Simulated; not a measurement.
# What PBEsol and HSE06 cost for AgZn32Se32

The system is a supercell of composition AgZn32Se32 with a charge of +1 per cell. A run at the HSE06 level (65 atoms, 1×1×1 shifted k mesh) finished in 43 s, on one NVIDIA GB200 GPU and 8 threads of an Arm Neoverse V2. Every run below took under a minute.

Cell: 65 atoms, edges of 11.267 Å, angles of 90°, 22.00 Å³ per atom. Single point with forces, populations and analysis of states, run with an electronic-structure code. Settings: plane waves to 420 eV with PAW; a 1×1×1 shifted k mesh; no spin polarisation; symmetry off. HSE06 took 43 s on one NVIDIA GB200 GPU and 8 threads of an Arm Neoverse V2. Result: gap 3.40 eV, largest force 0.106 eV/Å.

Starting cell: 65 atoms, edges of 11.267 Å, angles of 90°, 22.00 Å³ per atom. Its atoms' positions may differ from those above. Relaxation of the atoms, computed with an electronic-structure code. Further output: populations. Settings: plane waves to 420 eV with PAW; a 1×1×1 shifted k mesh; no spin polarisation; symmetry off. PBEsol took 4.6 s on one NVIDIA GB200 GPU and 8 threads of an Arm Neoverse V2. Result: gap 2.23 eV.

The HSE06 run was launched with `dft run in.yaml --threads 8 --pin off --max-ram 118750MiB --runs-dir r --events-out ev --progress --plain --backend cuda --devices 0, --max-vram 170GiB`.

Times are wall-clock times, each measured once on a shared host, where other jobs can slow it. Other jobs may have used the GPU too. The program was a development build of December 2026, and later builds may differ in speed. Gaps lie between the cell's highest filled and lowest empty level on the k mesh. Results belong to these settings; their convergence is not shown here.
